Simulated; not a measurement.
How long does MP2 take for Sn3Ge5?

Sn3Ge5 has 8 atoms, and is taken here as neutral and with spin multiplicity 1. A run at the MP2/def2-SVP level (238 basis functions) finished in 28 s, on 4 threads of an Arm Neoverse V1, building on an earlier run. Every run below took under five minutes.

Neighbour distances: Sn–Sn 3.19 Å, Sn–Ge 2.73 to 3.03 Å, Ge–Ge 2.46 to 2.84 Å. Single points, computed with an electronic-structure code. Settings: no search from other starts; core potential. Each run used 4 threads of an Arm Neoverse V1.

Method     Basis                      Energy (hartree)  Correlation energy (hartree)  HOMO–LUMO gap (eV)  Dipole (D)  Wall time  Notes
PBE-D4     def2-TZVP (390 functions)  −11026.67607      –                             1.13                –           16 s       started from an earlier run
r²SCAN-D4  def2-TZVP (390 functions)  −11028.38476      –                             1.28                –           38 s       started from an earlier run
HF         def2-SVPD (286 functions)  −11015.68262      –                             –                   –           24 s
B3LYP-D4   def2-TZVP (390 functions)  −11028.64063      –                             2.08                –           55 s       started from an earlier run
BHLYP-D4   def2-TZVP (390 functions)  −11027.86925      –                             3.57                –           58 s       started from an earlier run
PBE0-D4    def2-TZVP (390 functions)  −11026.92401      –                             2.33                0.28        67 s       started from an earlier run; also forces
MP2        def2-SVP (238 functions)   −11017.16189      −1.48983                      –                   –           28 s       57 frozen orbitals; started from an earlier run

No ratio to PBE-D4/def2-TZVP is drawn for the higher levels, because of different settings or a start from an earlier run.

The MP2/def2-SVP run was launched with:
    dft run in.yaml --threads 4 --pin off --events-out ev --progress --plain --max-ram 6963MiB

Times are wall-clock times, each measured once on a shared host, where other jobs can slow it. The times of the program are those of a development build of December 2026. The results hold for the settings shown, and need not be converged.
